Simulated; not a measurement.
What PBE and PBE0 cost for Al4Sn

Al4Sn has 5 atoms, and is taken here with a charge of +1 and with spin multiplicity 2. A run at the PBE0-D4/def2-TZVP level (198 basis functions) needed 14 s, on 4 threads of an Arm Neoverse V1, building on an earlier run. Every run below took under a minute.

Neighbour distances: Al–Sn 2.59 to 2.85 Å, Al–Al 2.54 to 2.73 Å. Single points, run with an electronic-structure code. Settings: def2-TZVP (198 functions); unrestricted; no search from other starts; core potential; started from an earlier run. Each run used 4 threads of an Arm Neoverse V1.

Method      Energy (hartree)  Wall time  Notes
PBE-D4      −1183.28751       5.5 s
revPBE-D4   −1183.66991       4.8 s
r²SCAN-D4   −1183.77266       30 s       also forces
PBE0-D4     −1183.35990       14 s
r²SCAN0-D4  −1183.71718       41 s

No ratio to PBE-D4 is drawn for r²SCAN-D4, PBE0-D4 or r²SCAN0-D4, because of different settings or a start from an earlier run. ⟨S²⟩ of the unrestricted determinant reaches 1.26, against 0.75 for a pure spin state.

The PBE0-D4 run was launched with:
    dft run in.yaml --threads 4 --pin off --events-out ev --progress --plain --max-ram 4787MiB

Each time is the wall time of a single run on a host shared with other jobs, which makes it rough. The times of the program are those of a development build of December 2026. The results hold for the settings shown, and need not be converged.
